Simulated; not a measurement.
# How long does r²SCAN take for NaSi2H5?

NaSi2H5 has 8 atoms, and is taken here as neutral and with spin multiplicity 1. A run at the r²SCAN-D4/def2-SVP level (76 basis functions) took 2.8 s, on 1 thread of an Arm Neoverse V1. Every run below took under ten seconds.

Neighbour distances: Si–Si 2.25 Å, Na–Si 3.27 to 3.44 Å, Si–H 1.47 to 1.49 Å, Na–H 1.64 to 2.40 Å. Single points, run with an electronic-structure code. Hardware for each run: 1 thread of an Arm Neoverse V1.

| Method | Basis | Energy (hartree) | Wall time | Notes |
| --- | --- | --- | --- | --- |
| r²SCAN-D4 | def2-SVP (76 functions) | −743.81609 | 2.8 s | no search from other starts |
| HF | STO-3G (32 functions) | −733.69212 | 0.16 s |  |

No cost ratio is given, since the runs differ in settings.

The r²SCAN-D4/def2-SVP run was launched with `dft run input.yaml --threads 1 --pin off --max-ram 2610MiB --events-out events.jsonl --progress --plain --runs-dir runs`.

Times are wall-clock times, each measured once on a shared host, where other jobs can slow it. The times of the program are those of a development build of December 2026. Unless noted, its times include a search for a lower state from other starts. Results belong to these settings; their convergence is not shown here.
